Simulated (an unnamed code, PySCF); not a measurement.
# How long does CCSD(T) take for C2H8SeSi?

C2H8SeSi (SMILES C[SiH2][Se]C) has 12 atoms, and is taken here as neutral and with spin multiplicity 1. A run at the CCSD(T)/def2-SVP level (118 basis functions) finished in 20 s in the unnamed code, on 2 threads of an Intel Xeon at 2.7 GHz.

Neighbour distances include: Si–Se 2.27 Å, C–Se 1.96 Å, Si–C 1.87 Å, Si–H 1.49 Å. Single points, run with PySCF 2.14.0. Each one ran with 1 thread of an Intel Xeon at 2.7 GHz.

| Method | Basis | Energy (hartree) | HOMO–LUMO gap (eV) | Dipole (D) | Notes |
| --- | --- | --- | --- | --- | --- |
| PBE | 6-31G** (118 functions) | −2771.15439 | 4.77 | 2.07 | also forces |
| HF | def2-SVP (118 functions) | −2768.75384 | 12.83 | 1.96 | also forces |
| B3LYP | pcseg-1 (113 functions) | −2771.86520 | 6.27 | 1.82 | also forces |
| PBE0 | def2-SVP (118 functions) | −2771.14983 | 6.86 | 1.85 | also forces |
| B2PLYP | def2-SVPD (169 functions) | −2771.04741 | – | – | 16 frozen orbitals |

Another geometry was used too. Neighbour distances include: Si–Se 2.28 Å, C–Se 1.96 Å, Si–C 1.88 Å, Si–H 1.49 to 1.50 Å. Single points, computed with the unnamed code. Each run used 2 threads of an Intel Xeon at 2.7 GHz.

| Method | Basis | Energy (hartree) | Correlation energy (hartree) | Wall time | Notes |
| --- | --- | --- | --- | --- | --- |
| MP2 | def2-TZVPP (264 functions) | −2770.00575 | −0.76136 | 14 s | 16 frozen orbitals |
| CCSD(T) | def2-SVP (118 functions) | −2769.45563 | −0.70213 | 20 s | 16 frozen orbitals |

No cost ratio is given, since the runs differ in settings.

The CCSD(T)/def2-SVP run was launched with `dft run input.yaml --threads 2 --pin off --max-ram 4350MiB --events-out events.jsonl --progress --plain --runs-dir runs`.

Each time is the wall time of a single run on a shared host, where other jobs can slow it. The unnamed code was a development build of December 2026, and later builds may differ in speed. Unless noted, its times include a search for a lower state from other starts. Results belong to these settings; their convergence is not shown here.
